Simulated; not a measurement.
# What HF and r²SCAN cost for C2H9AlN

C2H9AlN (SMILES C[CH]([NH3+])[AlH2]) has 13 atoms, and is taken here with a charge of +1 and with spin multiplicity 1. A run at the r²SCAN-D4/def2-SVP level (105 basis functions) needed 2.3 s, on 2 threads of an Intel Xeon at 2.7 GHz.

Neighbour distances include: Al–C 2.07 Å, C–N 1.52 Å, C–C 1.53 Å, Al–H 1.53 to 1.54 Å. Single points, computed with an electronic-structure code. Hardware for each run: 2 threads of an Intel Xeon at 2.7 GHz.

| Method | Basis | Energy (hartree) | Wall time | Notes |
| --- | --- | --- | --- | --- |
| r²SCAN-D4 | def2-SVP (105 functions) | −378.24794 | 2.3 s | no search from other starts |
| HF | STO-3G (33 functions) | −372.65513 | 0.25 s |  |

No ratio is drawn from the two times, since the runs differ in settings.

The r²SCAN-D4/def2-SVP run was launched with `dft run input.yaml --threads 2 --pin off --max-ram 4350MiB --events-out events.jsonl --progress --plain --runs-dir runs`.

Times are wall-clock times, each measured once on a shared host, where other jobs can slow it. The times of the program are those of a development build of December 2026. Unless noted, its times include a search for a lower state from other starts. Results belong to these settings; their convergence is not shown here.
